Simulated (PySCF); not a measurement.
# What BLYP and TPSSh cost for C6H6Cl2Dy

C6H6Cl2Dy has 15 atoms, and is taken here with a charge of +1 and with spin multiplicity 1. A run at the TPSSh level (183 basis functions) finished in 17 s in PySCF, on 4 threads of an Arm Neoverse V2, building on an earlier run. Every run below took under a minute.

Neighbour distances: Dy–Cl 2.43 Å, Dy–C 2.86 to 2.87 Å, C–C 1.41 Å, C–H 1.09 to 1.10 Å. Single points with forces, computed with PySCF 2.14.0. Settings: Dy lcecp-1-SVP with ECP55, C def2-SVP, H def2-SVP, Cl def2-SVP (183 functions); density fitting; 9 f electrons in the core, outside the multiplicity; started from an earlier run. Each one ran with 4 threads of an Arm Neoverse V2.
- BLYP: 11 s; energy −1189.08853 hartree, HOMO–LUMO gap 3.16 eV
- TPSS: 16 s; energy −1189.34111 hartree, HOMO–LUMO gap 3.53 eV
- HF: 6.6 s; energy −1185.89499 hartree, HOMO–LUMO gap 11.14 eV
- TPSSh: 17 s; energy −1189.30102 hartree, HOMO–LUMO gap 4.32 eV

No ratio to BLYP is drawn for TPSS or TPSSh, because of a start from an earlier run.

The TPSSh run was launched with `OMP_NUM_THREADS=4 python run.py`.

Each time is the wall time of a single run on a host shared with other jobs, which makes it rough. Results belong to these settings; their convergence is not shown here.
